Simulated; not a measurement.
What PBE and RPA@PBE cost for PdCu12

PdCu12 has 13 atoms, and is taken here with a charge of +1 and with spin multiplicity 2. A run at the RPA@PBE/def2-SVP level (403 basis functions) finished in 17 s, on one NVIDIA H100 GPU and 2 threads of an AMD EPYC 7R13 (Zen 3), building on an earlier run. Every run below took under a minute.

Neighbour distances: Pd–Cu 2.53 to 2.60 Å, Cu–Cu 2.35 to 2.52 Å. Single points, computed with an electronic-structure code. Settings: unrestricted; no search from other starts; core potential; started from an earlier run. Hardware for each run: one NVIDIA H100 GPU and 2 threads of an AMD EPYC 7R13 (Zen 3).

Method     Basis                      Energy (hartree)  Correlation energy (hartree)  Wall time  Notes
PBE-D4     def2-SVP (403 functions)   −19808.76196      –                             22 s       density fitting
r²SCAN-D4  def2-TZVP (580 functions)  −19814.44870      –                             18 s       density fitting
B3LYP-D4   def2-TZVP (580 functions)  −19815.12688      –                             29 s       density fitting
PBE0-D4    def2-SVP (403 functions)   −19808.66201      –                             17 s       density fitting
MP2        def2-SVP (403 functions)   −19795.86997      −4.48559                      24 s       108 frozen orbitals
RPA@PBE    def2-SVP (403 functions)   −19796.51331      −5.68069                      17 s       108 frozen orbitals

No ratio to PBE-D4/def2-SVP is drawn for the higher levels, because of different settings or a start from an earlier run.

The RPA@PBE/def2-SVP run was launched with:
    dft run in.yaml --threads 2 --pin off --events-out ev --progress --plain --max-ram 32768MiB --backend cuda --devices 0, --max-vram 18GiB

Each time is the wall time of a single run on a host shared with other jobs, which makes it rough. Other jobs may have used the GPU too. The program was a development build of December 2026, and later builds may differ in speed. The results hold for the settings shown, and need not be converged.
